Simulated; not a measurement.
# Timings for B3P2: PBE, PBE0 and more

B3P2 has 5 atoms, and is taken here with a charge of +1 and with spin multiplicity 3, which need not be its ground state. A run at the PBE0-D4/def2-TZVP level (167 basis functions) took 3.0 s, on 4 threads of an Arm Neoverse V1. Every run below took under ten seconds.

Neighbour distances: B–P 1.78 to 1.90 Å, B–B 1.63 to 1.74 Å. Single points, computed with an electronic-structure code. Settings: def2-TZVP (167 functions); unrestricted; no search from other starts. Each one ran with 4 threads of an Arm Neoverse V1.
- PBE-D4 (started from an earlier run): 2.2 s; energy −756.47564 hartree
- r²SCAN-D4 (started from an earlier run): 6.0 s; energy −756.79844 hartree
- PBE0-D4: 3.0 s; energy −756.53437 hartree

No ratio to PBE-D4 is drawn for r²SCAN-D4 or PBE0-D4, because of different settings or a start from an earlier run.

The PBE0-D4 run was launched with `dft run in.yaml --threads 4 --pin off --events-out ev --progress --plain --max-ram 4787MiB`.

Each time is the wall time of a single run on a host shared with other jobs, which makes it rough. The times of the program are those of a development build of December 2026. Results belong to these settings; their convergence is not shown here.
